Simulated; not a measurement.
# The cost of calculations on KPNH

KPNH (SMILES [NH+]1=[P][K-]1) has 4 atoms, and is taken here as neutral and with spin multiplicity 1. A run at the CCSD(T)/def2-TZVPP level (120 basis functions) took 9.0 s, on 2 threads of an Intel Xeon at 2.7 GHz.

Neighbour distances: K–P 3.00 Å, K–N 2.54 Å, P–N 1.63 Å, N–H 1.02 Å. Single points, computed with an electronic-structure code. Each one ran with 2 threads of an Intel Xeon at 2.7 GHz.

| Method | Basis | Energy (hartree) | Correlation energy (hartree) | HOMO–LUMO gap (eV) | Dipole (D) | Wall time | Notes |
| --- | --- | --- | --- | --- | --- | --- | --- |
| PBE0 | def2-TZVPD (125 functions) | −996.27830 | – | 2.26 | 8.11 | 2.5 s | also forces |
| CCSD(T) | def2-TZVPP (120 functions) | −995.49831 | −0.56676 | – | – | 9.0 s | 11 frozen orbitals |

No cost ratio is given, since the runs differ in settings.

Another geometry was used too. Neighbour distances: K–P 3.01 Å, K–N 3.29 Å, P–N 1.57 Å, N–H 1.02 Å. Single point, run with an electronic-structure code. Settings: def2-SVP (61 functions); no search from other starts. r²SCAN-D4 took 0.95 s on 2 threads of an Intel Xeon at 2.7 GHz. Result: energy −996.26641 hartree.

The CCSD(T)/def2-TZVPP run was launched with `dft run input.yaml --threads 2 --pin off --max-ram 4350MiB --events-out events.jsonl --progress --plain --runs-dir runs`.

Each time is the wall time of a single run on a shared host, where other jobs can slow it. The program was a development build of December 2026, and later builds may differ in speed. Unless noted, its times include a search for a lower state from other starts. The results hold for the settings shown, and need not be converged.
